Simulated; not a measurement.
# B8H3 at 10 levels of theory: results, times and hardware

B8H3 has 11 atoms, and is taken here as neutral and with spin multiplicity 2. A run at the CCSD(T)/def2-SVP level (127 basis functions) took 42 s, on 4 threads of an Arm Neoverse V1, building on an earlier run. Every run below took under a minute.

Neighbour distances: B–B 1.56 to 1.74 Å, B–H 1.19 to 1.20 Å. Single points, run with an electronic-structure code. Settings: unrestricted; no search from other starts. Each one ran with 4 threads of an Arm Neoverse V1.

| Method | Basis | Energy (hartree) | Correlation energy (hartree) | Wall time | Notes |
| --- | --- | --- | --- | --- | --- |
| PBE-D4 | def2-TZVP (266 functions) | −200.20188 | – | 5.5 s | started from an earlier run |
| r²SCAN-D4 | def2-TZVP (266 functions) | −200.38754 | – | 12 s | started from an earlier run |
| HF | 6-31G (78 functions) | −198.90411 | – | 0.65 s |  |
| B3LYP-D4 | 6-31G (78 functions) | −200.41652 | – | 1.9 s |  |
| HSE06-D4 | def2-TZVP (266 functions) | −200.21882 | – | 9.5 s | started from an earlier run |
| r²SCANh-D4 | def2-TZVP (266 functions) | −200.37897 | – | 16 s | started from an earlier run |
| B2PLYP | def2-TZVP (266 functions) | −200.28481 | – | 11 s | 8 frozen orbitals; started from an earlier run |
| MP2 | def2-TZVP (266 functions) | −199.82768 | −0.76650 | 8.5 s | 8 frozen orbitals; started from an earlier run |
| RPA@PBE | def2-TZVP (266 functions) | −200.31094 | −1.31574 | 10 s | 8 frozen orbitals; started from an earlier run |
| CCSD(T) | def2-SVP (127 functions) | −199.60139 | −0.75090 | 42 s | 8 frozen orbitals; started from an earlier run |

No ratio to PBE-D4/def2-TZVP is drawn for the higher levels, because of different settings or a start from an earlier run. ⟨S²⟩ of the unrestricted determinant reaches 0.99, against 0.75 for a pure spin state.

The CCSD(T)/def2-SVP run was launched with `dft run in.yaml --threads 4 --pin off --events-out ev --progress --plain --max-ram 4787MiB`.

Each time is the wall time of a single run on a host shared with other jobs, which makes it rough. The program was a development build of December 2026, and later builds may differ in speed. The results hold for the settings shown, and need not be converged.
